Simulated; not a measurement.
# How long does CCSD(T) take for CH3AlF?

CH3AlF has 6 atoms, and is taken here with a charge of +1 and with spin multiplicity 1. A run at the CCSD(T)/def2-TZVPP level (146 basis functions) finished in 12 s, on 2 threads of an Arm Neoverse V2. Every run below took under a minute.

Neighbour distances: Al–C 1.86 Å, Al–H 1.56 Å, F–H 0.94 Å, C–H 1.09 Å. No bond of normal length joins HF and CH2Al, which come within 1.71 Å. Single points, run with an electronic-structure code. Settings: def2-TZVPP (146 functions). Hardware for each run: 2 threads of an Arm Neoverse V2.

| Method | Energy (hartree) | Correlation energy (hartree) | HOMO–LUMO gap (eV) | Wall time | Notes |
| --- | --- | --- | --- | --- | --- |
| PBE-D4 | −381.51632 | – | – | 1.1 s |  |
| r²SCAN-D4 | −381.70206 | – | – | 2.3 s |  |
| B3LYP-D4 | −381.83075 | – | – | 1.4 s |  |
| PBE0-D4 | −381.53715 | – | 3.80 | 1.4 s |  |
| ωB97M-V | −381.73725 | – | – | 5.5 s |  |
| CCSD(T) | −381.12588 | −0.51499 | – | 12 s | 7 frozen orbitals |

At the same numerical settings on the same kind of machine, r²SCAN-D4 took about 2.2 times as long as PBE-D4, ωB97M-V about 5.2 times and CCSD(T) about 11 times.

The CCSD(T) run was launched with `dft run in.yaml --threads 2 --pin off --events-out ev --progress --plain --max-ram 4352MiB`.

Each time is the wall time of a single run on a host shared with other jobs, which makes it rough. The program was a development build of December 2026, and later builds may differ in speed. Unless noted, its times include a search for a lower state from other starts. The results hold for the settings shown, and need not be converged.
